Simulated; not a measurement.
# BGeSiH4 at 4 levels of theory: results, times and hardware

BGeSiH4 (SMILES [BH2]1[SiH2][Ge]<-1) has 7 atoms, and is taken here as neutral and with spin multiplicity 2. A run at the CCSD(T)/def2-SVP level (84 basis functions) took 16 s, on 1 thread of an Intel Xeon Platinum 8375C (Ice Lake). Every run below took under a minute.

Neighbour distances include: Ge–Si 2.67 Å, B–Ge 2.11 Å, B–Si 1.90 Å, Si–H 1.49 Å. Single points, run with an electronic-structure code. Settings: unrestricted. Each run used 1 thread of an Intel Xeon Platinum 8375C (Ice Lake).
- PBE0 (def2-TZVPD, 170 functions; also forces): 18 s; energy −2393.26531 hartree, dipole 0.76 D
- MP2 (def2-TZVPP, 177 functions; 15 frozen orbitals): 14 s; energy −2391.70204 hartree, correlation energy −0.46212 hartree
- CCSD(T) (def2-SVP, 84 functions; 15 frozen orbitals): 16 s; energy −2391.29827 hartree, correlation energy −0.45225 hartree

No ratio to PBE0/def2-TZVPD is drawn for MP2/def2-TZVPP or CCSD(T)/def2-SVP, since the runs differ in settings.

Another geometry was used too. Neighbour distances include: Ge–Si 2.66 Å, B–Ge 2.12 Å, B–Si 1.94 Å, Si–H 1.48 Å. Single point, computed with an electronic-structure code. Settings: def2-SVP (84 functions); unrestricted; no search from other starts. r²SCAN-D4 took 4.2 s on 1 thread of an Intel Xeon Platinum 8375C (Ice Lake). Result: energy −2393.23771 hartree.

The CCSD(T)/def2-SVP run was launched with `dft run input.yaml --threads 1 --pin off --max-ram 2610MiB --events-out events.jsonl --progress --plain --runs-dir runs`.

Each time is the wall time of a single run on a host shared with other jobs, which makes it rough. The program was a development build of December 2026, and later builds may differ in speed. Unless noted, its times include a search for a lower state from other starts. Results belong to these settings; their convergence is not shown here.
